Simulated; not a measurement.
What PBEsol and r²SCAN cost for Rb2PtCl6

The system is a crystal of composition Rb2PtCl6. A relaxation of cell and atoms at the r²SCAN+rVV10 level (9 atoms, 6×6×6 k mesh) took 2.4 min, on 4 threads of an Arm Neoverse V2.

Starting cell: 9 atoms, space group Immm, edges of 8.184 Å, angles of 134.8°, 130° and 69.7°, 32.48 Å³ per atom. Relaxation of cell and atoms, computed with an electronic-structure code. Further output: fields on a grid. Settings: plane waves to 500 eV with PAW; a 6×6×6 k mesh; no spin polarisation. r²SCAN+rVV10 took 2.4 min on 4 threads of an Arm Neoverse V2. Result: relaxed volume 31.78 Å³/atom, gap 0.29 eV.

Starting cell: 9 atoms, space group Immm, edges of 8.451 Å, angles of 146.3°, 131.7° and 60.2°, 27.57 Å³ per atom. Relaxation of cell and atoms, run with an electronic-structure code. Settings: plane waves to 420 eV with PAW; a 6×6×6 k mesh; no spin polarisation. PBEsol took 2.4 min on 4 threads of an Arm Neoverse V2. Result: relaxed volume 32.48 Å³/atom, gap 0.17 eV.

The r²SCAN+rVV10 run was launched with:
    dft run input.yaml --threads 4 --pin off --max-ram 4608MiB --backend cpu --events-out ev --progress --plain --runs-dir out

Each time is the wall time of a single run on a shared host, where other jobs can slow it. The program was a development build of December 2026, and later builds may differ in speed. Gaps are read on the k mesh, which can miss the band edges. The results hold for the settings shown, and need not be converged.
